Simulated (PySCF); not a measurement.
# Timings for C3H11CeO4: TPSS and ωB97X

C3H11CeO4 has 19 atoms, and is taken here as neutral and with spin multiplicity 1. A run at the ωB97X level (186 basis functions) finished in 19 s in PySCF, on 4 threads of an Arm Neoverse V2, building on an earlier run. Every run below took under a minute.

Neighbour distances: Ce–O 2.17 to 2.60 Å, C–O 1.38 Å, O–H 0.96 Å, C–H 1.11 Å. Single points with forces, computed with PySCF 2.14.0. Settings: Ce lcecp-1-SVP with ECP47, O def2-SVP, C def2-SVP, H def2-SVP (186 functions); density fitting; one f electron in the core, outside the multiplicity; started from an earlier run. Each run used 4 threads of an Arm Neoverse V2.

| Method | Energy (hartree) | HOMO–LUMO gap (eV) | Dipole (D) | Wall time |
| --- | --- | --- | --- | --- |
| TPSS | −453.98972 | 3.68 | 5.38 | 25 s |
| ωB97X | −453.81481 | 9.82 | 5.55 | 19 s |

No ratio is drawn from the two times, because of a start from an earlier run.

The ωB97X run was launched with `OMP_NUM_THREADS=4 python run.py`.

Times are wall-clock times, each measured once on a host shared with other jobs, which makes it rough. The results hold for the settings shown, and need not be converged.
